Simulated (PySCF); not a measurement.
# C5H11BO2: results and run times by method

C5H11BO2 (SMILES C=C(BOCC)OC) has 19 atoms, and is taken here as neutral and with spin multiplicity 1. A run at the ωB97X-D3(BJ)/ma-def2-SVP level (199 basis functions) finished in 36 s in PySCF, on 1 thread of an Arm Neoverse N1.

Neighbour distances include: C–O 1.36 to 1.41 Å, B–O 1.34 Å, C–C 1.35 to 1.51 Å, B–C 1.57 Å. Single points, computed with PySCF 2.14.0 (with in-house routines). Settings: ma-def2-SVP (199 functions); density fitting. Each one ran with 1 thread of an Arm Neoverse N1.

| Method | Energy (hartree) | HOMO–LUMO gap (eV) | Dipole (D) | Wall time | Notes |
| --- | --- | --- | --- | --- | --- |
| r²SCAN-D3(BJ) | −371.97732 | 4.09 | 0.66 | 64 s |  |
| ωB97X-D3(BJ) | −372.35326 | 10.12 | 0.73 | 36 s | also fields on a grid |

No cost ratio is given, since the runs differ in settings.

Times are wall-clock times, each measured once on a shared host, where other jobs can slow it. Results belong to these settings; their convergence is not shown here.
